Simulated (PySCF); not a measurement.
# C4H9FS: results and run times by method

C4H9FS (SMILES CC(C)SCF) has 15 atoms, and is taken here as neutral and with spin multiplicity 1. A TDDFT calculation at the PBE0/def2-SVPD level (202 basis functions) finished in 25 s in PySCF, on 1 thread of an Arm Neoverse V1. Every run below took under a minute.

Neighbour distances: C–S 1.81 to 1.84 Å, C–F 1.37 Å, C–C 1.52 Å, C–H 1.09 Å. TDDFT calculations with polarisability, computed with PySCF 2.14.0 (with in-house routines). Settings: density fitting. Hardware for each run: 1 thread of an Arm Neoverse V1.
- KT3 (3-21G, 76 functions; 6 singlets): 8.7 s; lowest singlet excitation 6.48 eV, HOMO–LUMO gap 6.26 eV
- PBE0 (def2-SVPD, 202 functions; 6 singlets and 2 triplets): 25 s; lowest singlet excitation 5.89 eV, HOMO–LUMO gap 7.39 eV

No cost ratio is given, since the runs differ in settings.

Times are wall-clock times, each measured once on a shared host, where other jobs can slow it. Results belong to these settings; their convergence is not shown here.
